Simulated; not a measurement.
AlBSiNH5: results and run times by method

AlBSiNH5 has 9 atoms, and is taken here as neutral and with spin multiplicity 1. A run at the CCSD(T)/def2-TZVPP level (216 basis functions) took 79 s, on 2 threads of an Arm Neoverse V1. Every run below took under five minutes.

Neighbour distances include: Al–N 1.86 Å, B–Si 2.01 Å, Al–B 2.49 Å, B–N 1.39 Å. Single points, computed with an electronic-structure code. Settings: def2-TZVPP (216 functions). Hardware for each run: 2 threads of an Arm Neoverse V1.

Method     Energy (hartree)  Correlation energy (hartree)  HOMO–LUMO gap (eV)  Wall time  Notes
PBE-D4     −614.21507        –                             –                   3.0 s
r²SCAN-D4  −614.50285        –                             –                   6.5 s
B3LYP-D4   −614.67742        –                             –                   4.8 s
PBE0-D4    −614.27548        –                             5.24                4.4 s
ωB97M-V    −614.53444        –                             –                   14 s
CCSD(T)    −613.54792        −0.56822                      –                   79 s       12 frozen orbitals

With matching settings and hardware, r²SCAN-D4 took about 2.2 times as long as PBE-D4, ωB97M-V about 4.7 times and CCSD(T) about 26 times.

The CCSD(T) run was launched with:
    dft run in.yaml --threads 2 --pin off --events-out ev --progress --plain --max-ram 4352MiB

Each time is the wall time of a single run on a shared host, where other jobs can slow it. The program was a development build of December 2026, and later builds may differ in speed. Unless noted, its times include a search for a lower state from other starts. The results hold for the settings shown, and need not be converged.
